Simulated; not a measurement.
What PBE and RPA@PBE cost for Na8Cl8

Na8Cl8 has 16 atoms, and is taken here as neutral and with spin multiplicity 1. A run at the RPA@PBE/def2-SVP level (264 basis functions) finished in 7.0 s, on 6 threads of an Intel Xeon 6975P-C (Granite Rapids), building on an earlier run. Every run below took under ten seconds.

Neighbour distances: Na–Cl 2.61 to 2.70 Å, Na–Na 3.44 to 4.08 Å. Single points, run with an electronic-structure code. Settings: no search from other starts. Each one ran with 6 threads of an Intel Xeon 6975P-C (Granite Rapids).

Method     Basis                     Energy (hartree)  Correlation energy (hartree)  HOMO–LUMO gap (eV)  Dipole (D)  Wall time  Notes
PBE-D4     def2-SVP (264 functions)  −4976.96161       –                             4.97                –           3.7 s      started from an earlier run
r²SCAN-D4  def2-SVP (264 functions)  −4978.99018       –                             5.94                0.14        9.5 s      started from an earlier run; also forces
HF         6-31G (208 functions)     −4971.65707       –                             11.81               –           2.9 s
B3LYP-D4   6-31G (208 functions)     −4980.97073       –                             6.44                –           5.5 s
PBE0-D4    def2-SVP (264 functions)  −4977.41406       –                             6.96                0.14        8.0 s      started from an earlier run; also forces
MP2        def2-SVP (264 functions)  −4971.51506       −1.16189                      –                   –           6.0 s      48 frozen orbitals; started from an earlier run
RPA@PBE    def2-SVP (264 functions)  −4972.13574       −1.85987                      –                   –           7.0 s      48 frozen orbitals; started from an earlier run

With matching settings and hardware, B3LYP-D4/6-31G took about 1.9 times as long as HF/6-31G. No ratio to HF/6-31G is drawn for PBE0-D4/def2-SVP, MP2/def2-SVP or RPA@PBE/def2-SVP, since the runs differ in settings.

The RPA@PBE/def2-SVP run was launched with:
    dft run in.yaml --threads 6 --pin off --events-out ev --progress --plain --max-ram 7833MiB

Each time is the wall time of a single run on a shared host, where other jobs can slow it. The program was a development build of December 2026, and later builds may differ in speed. The results hold for the settings shown, and need not be converged.
